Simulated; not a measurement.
Timings for SiNH8O2F: PBE and B3LYP

SiNH8O2F has 13 atoms, and is taken here as neutral and with spin multiplicity 1. A geometry optimisation at the B3LYP-D4/6-31G level (65 basis functions) needed 2.9 min, on 1 thread of an Intel Xeon Platinum 8259CL (Cascade Lake).

Neighbour distances at the start include: Si–O 1.72 Å, Si–N 1.81 Å, Si–H 1.50 Å, F–H 0.93 Å. No bond of normal length joins SiNH5O, HF and H2O, which come within 1.90 Å. Geometry optimisation, computed with an electronic-structure code. Settings: 6-31G (65 functions). B3LYP-D4 took 2.9 min on 1 thread of an Intel Xeon Platinum 8259CL (Cascade Lake). Result: energy −599.31626 hartree, dipole 5.82 D.

Neighbour distances at the start include: Si–O 1.66 Å, Si–N 1.81 Å, Si–H 1.51 Å, F–H 0.92 Å. No bond of normal length joins SiNH5O, H2O and HF, which come within 1.71 Å. Geometry optimisation, run with an electronic-structure code. Settings: def2-SVP (114 functions). PBE-D4 took 18 s on 2 threads of an Intel Xeon 6975P-C (Granite Rapids). Result: energy −598.63571 hartree, dipole 2.88 D.

The B3LYP-D4/6-31G run was launched with:
    dft run input.yaml --threads 1 --pin off --max-ram 2048MiB --backend cpu --events-out ev --progress --plain --runs-dir out

Times are wall-clock times, each measured once on a host shared with other jobs, which makes it rough. The times of the program are those of a development build of December 2026. Unless noted, its times include a search for a lower state from other starts. Results belong to these settings; their convergence is not shown here.
